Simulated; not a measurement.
# SmH12O6 at 6 levels of theory: results, times and hardware

SmH12O6 has 19 atoms, and is taken here with a charge of +3 and with spin multiplicity 6, which need not be its ground state. A run at the RPA@PBE/def2-SVP level (222 basis functions) finished in 55 s, on 4 threads of an Intel Xeon, building on an earlier run.

Neighbour distances: Sm–O 2.40 to 2.42 Å, O–H 0.99 Å. Single points, computed with an electronic-structure code. Settings: unrestricted; no search from other starts; core potential; started from an earlier run. Each run used 4 threads of an Intel Xeon.
- PBE-D4 (def2-SVP, 222 functions): 33 s; energy −1114.89556 hartree
- r²SCAN-D4 (def2-TZVP, 351 functions; also forces): 3.0 min; energy −1115.72279 hartree
- PBE0-D4 (def2-SVP, 222 functions): 41 s; energy −1114.84597 hartree
- ωB97M-V (def2-TZVP, 351 functions): 15 min; energy −1115.62666 hartree
- MP2 (def2-SVP, 222 functions; 10 frozen orbitals): 84 s; energy −1113.17613 hartree, correlation energy −2.00124 hartree
- RPA@PBE (def2-SVP, 222 functions; 10 frozen orbitals): 55 s; energy −1113.96369 hartree, correlation energy −2.95726 hartree

No ratio to PBE-D4/def2-SVP is drawn for the higher levels, because of different settings or a start from an earlier run.

The RPA@PBE/def2-SVP run was launched with `dft run in.yaml --threads 4 --pin off --events-out ev --progress --plain --max-ram 9574MiB`.

Each time is the wall time of a single run on a host shared with other jobs, which makes it rough. The program was a development build of December 2026, and later builds may differ in speed. The results hold for the settings shown, and need not be converged.
